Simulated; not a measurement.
How long does r²SCAN take for Si2NH5F?

Si2NH5F has 9 atoms, and is taken here with a charge of +1 and with spin multiplicity 1. A run at the r²SCAN-D4/def2-SVP level (89 basis functions) finished in 2.2 s, on 1 thread of an Intel Xeon Platinum 8259CL (Cascade Lake). Every run below took under ten seconds.

Neighbour distances: Si–F 1.70 Å, Si–N 1.67 Å, Si–H 1.45 Å, N–H 1.01 to 1.02 Å. No bond of normal length joins SiH3F and SiNH2, which come within 2.32 Å. Single points, run with an electronic-structure code. Each one ran with 1 thread of an Intel Xeon Platinum 8259CL (Cascade Lake).

Method     Basis                    Energy (hartree)  HOMO–LUMO gap (eV)  Wall time  Notes
r²SCAN-D4  def2-SVP (89 functions)  −735.92291        5.11                2.2 s      no search from other starts
HF         STO-3G (33 functions)    −725.75640        –                   0.26 s

No ratio is drawn from the two times, since the runs differ in settings.

The r²SCAN-D4/def2-SVP run was launched with:
    dft run input.yaml --threads 1 --pin off --max-ram 2610MiB --events-out events.jsonl --progress --plain --runs-dir runs

Times are wall-clock times, each measured once on a shared host, where other jobs can slow it. The times of the program are those of a development build of December 2026. Unless noted, its times include a search for a lower state from other starts. Results belong to these settings; their convergence is not shown here.
